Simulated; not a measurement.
What BLYP and CCSD(T) cost for CH5AlN2

CH5AlN2 (SMILES C=[N][AlH][NH2]) has 9 atoms, and is taken here as neutral and with spin multiplicity 1. A run at the CCSD(T)/def2-TZVPP level (205 basis functions) took 65 s, on 2 threads of an Arm Neoverse V1. Every run below took under five minutes.

Neighbour distances include: Al–N 1.75 to 1.77 Å, C–N 1.24 Å, Al–H 1.58 Å, N–H 1.01 Å. Single points, run with an electronic-structure code. Each one ran with 2 threads of an Arm Neoverse V1.

Method        Basis                       Energy (hartree)  Correlation energy (hartree)  HOMO–LUMO gap (eV)  Dipole (D)  Wall time  Notes
BLYP-D4       def2-TZVPP (205 functions)  −393.11877        –                             3.17                –           2.1 s
revPBE-D4     def2-TZVPP (205 functions)  −393.06632        –                             3.17                –           2.0 s
B97M-V        def2-TZVPP (205 functions)  −393.07780        –                             3.82                –           10 s
r²SCAN-D4     def2-TZVPP (205 functions)  −393.03775        –                             3.60                1.30        5.0 s      also forces
CAM-B3LYP-D4  def2-TZVPP (205 functions)  −393.09304        –                             8.14                –           3.3 s
HSE06-D4      def2-TZVPP (205 functions)  −392.84441        –                             4.77                –           3.1 s
PBE0-D4       def2-TZVPP (205 functions)  −392.85886        –                             5.56                –           2.9 s
PBE-QIDH      def2-TZVPP (205 functions)  −392.74451        –                             –                   –           5.5 s      8 frozen orbitals
MP2           def2-QZVPP (391 functions)  −392.41858        −0.69732                      –                   –           18 s       8 frozen orbitals
RPA@PBE       def2-TZVPP (205 functions)  −392.73353        −1.07153                      –                   –           6.5 s      8 frozen orbitals
CCSD(T)       def2-TZVPP (205 functions)  −392.41526        −0.70881                      –                   –           65 s       8 frozen orbitals

On like hardware and at like settings, PBE-QIDH/def2-TZVPP took about 2.6 times as long as BLYP-D4/def2-TZVPP, RPA@PBE/def2-TZVPP about 3.1 times and CCSD(T)/def2-TZVPP about 31 times. No ratio to BLYP-D4/def2-TZVPP is drawn for r²SCAN-D4/def2-TZVPP or MP2/def2-QZVPP, since the runs differ in settings.

The CCSD(T)/def2-TZVPP run was launched with:
    dft run in.yaml --threads 2 --pin off --events-out ev --progress --plain --max-ram 4352MiB

Times are wall-clock times, each measured once on a shared host, where other jobs can slow it. The program was a development build of December 2026, and later builds may differ in speed. Unless noted, its times include a search for a lower state from other starts. Results belong to these settings; their convergence is not shown here.
